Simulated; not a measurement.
The cost of calculations on Si2H2OF

Si2H2OF (SMILES F[Si][Si].O) has 6 atoms, and is taken here as neutral and with spin multiplicity 2. A run at the r²SCAN-D4/def2-SVP level (74 basis functions) finished in 11 s, on 1 thread of an Intel Xeon at 2.5 GHz (Skylake/Cascade Lake).

Neighbour distances: Si–Si 2.25 Å, Si–F 1.79 Å, O–H 0.96 to 0.97 Å. No bond of normal length joins Si2F and H2O, which come within 1.80 Å. Single points, run with an electronic-structure code. Settings: unrestricted. Each one ran with 1 thread of an Intel Xeon at 2.5 GHz (Skylake/Cascade Lake).

Method     Basis                    Energy (hartree)  Wall time  Notes
r²SCAN-D4  def2-SVP (74 functions)  −754.72703        11 s       no search from other starts
HF         STO-3G (30 functions)    −744.07303        5.7 s

No cost ratio is given, since the runs differ in settings. A busy host probably lengthened the run of HF/STO-3G.

The r²SCAN-D4/def2-SVP run was launched with:
    dft run input.yaml --threads 1 --pin off --max-ram 2610MiB --events-out events.jsonl --progress --plain --runs-dir runs

Each time is the wall time of a single run on a shared host, where other jobs can slow it. The program was a development build of December 2026, and later builds may differ in speed. Unless noted, its times include a search for a lower state from other starts. Results belong to these settings; their convergence is not shown here.
